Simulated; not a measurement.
# What PBE and PBE0 cost for WSi3

WSi3 has 4 atoms, and is taken here as neutral and with spin multiplicity 1. A run at the PBE0-D4/def2-TZVPD level (172 basis functions) took 3.1 s, on 4 threads of an Arm Neoverse V2, building on an earlier run.

Neighbour distances: W–Si 2.28 to 2.29 Å, Si–Si 2.53 Å. Single points, computed with an electronic-structure code. Settings: def2-TZVPD (172 functions); no search from other starts; core potential; started from an earlier run. Each run used 4 threads of an Arm Neoverse V2.

| Method | Energy (hartree) | HOMO–LUMO gap (eV) | Wall time |
| --- | --- | --- | --- |
| PBE-D4 | −935.14943 | 1.76 | 2.2 s |
| r²SCAN-D4 | −935.46863 | 2.00 | 4.9 s |
| PBE0-D4 | −935.14465 | 3.32 | 3.1 s |

No ratio to PBE-D4 is drawn for r²SCAN-D4 or PBE0-D4, because of a start from an earlier run.

The PBE0-D4 run was launched with `dft run in.yaml --threads 4 --pin off --events-out ev --progress --plain --max-ram 3916MiB`.

Times are wall-clock times, each measured once on a host shared with other jobs, which makes it rough. The times of the program are those of a development build of December 2026. The results hold for the settings shown, and need not be converged.
